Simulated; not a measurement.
What PBE0 and MP2 cost for CuO

CuO has 2 atoms, and is taken here with a charge of −1 and with spin multiplicity 1. A run at the MP2/cc-pVDZ level (57 basis functions) finished in 16 s, on 2 threads of an AMD EPYC 7R13 (Zen 3). Every run below took under a minute.

Neighbour distances: Cu–O 1.75 Å. Single point, computed with an electronic-structure code. Settings: def2-TZVPD (88 functions); no search from other starts. PBE0 took 0.89 s on 1 thread of an Intel Xeon Platinum 8488C (Sapphire Rapids). Result: energy −1715.40488 hartree.

Another geometry was used too. Neighbour distances: Cu–O 1.76 Å. Single point, computed with an electronic-structure code. Settings: cc-pVDZ (57 functions); unrestricted; density fitting. MP2 (no frozen orbitals) took 16 s on 2 threads of an AMD EPYC 7R13 (Zen 3). Result: energy −1714.53452 hartree, correlation energy −0.74521 hartree.

⟨S²⟩ of the unrestricted determinant reaches 1.14, against 0.00 for a pure spin state.

The MP2/cc-pVDZ run was launched with:
    dft run in.yaml --threads 2 --pin off --events-out ev --progress --plain --max-ram 32768MiB --backend cpu

Each time is the wall time of a single run on a host shared with other jobs, which makes it rough. The times of the program are those of a development build of December 2026. Unless noted, its times include a search for a lower state from other starts. The results hold for the settings shown, and need not be converged.
